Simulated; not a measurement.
# Timings for CH3BOSn: r²SCAN, CCSD(T) and more

CH3BOSn has 7 atoms, and is taken here as neutral and with spin multiplicity 1. A run at the CCSD(T)/def2-TZVP level (161 basis functions) needed 58 s, on 2 threads of an Arm Neoverse V1. Every run below took under a minute.

Neighbour distances: Sn–C 2.25 Å, B–Sn 2.35 Å, B–O 1.19 Å, C–H 1.09 Å. Single points, computed with an electronic-structure code. Each run used 2 threads of an Arm Neoverse V1.

| Method | Basis | Energy (hartree) | Wall time | Notes |
| --- | --- | --- | --- | --- |
| r²SCAN-D4 | def2-SVP (83 functions) | −354.19916 | 1.4 s | no search from other starts; core potential |
| HF | STO-3G (45 functions) | −6100.68592 | 0.32 s |  |

No ratio is drawn from the two times, since the runs differ in settings.

Another geometry was used too. Neighbour distances: Sn–C 2.21 Å, B–Sn 2.32 Å, B–O 1.21 Å, C–H 1.10 Å. Single point, computed with an electronic-structure code. Settings: def2-TZVP (161 functions); core potential. CCSD(T) (7 frozen orbitals) took 58 s on 2 threads of an Arm Neoverse V1. Result: energy −353.43923 hartree, correlation energy −0.83965 hartree.

The CCSD(T)/def2-TZVP run was launched with `dft run input.yaml --threads 2 --pin off --max-ram 4350MiB --events-out events.jsonl --progress --plain --runs-dir runs`.

Each time is the wall time of a single run on a shared host, where other jobs can slow it. The times of the program are those of a development build of December 2026. Unless noted, its times include a search for a lower state from other starts. The results hold for the settings shown, and need not be converged.
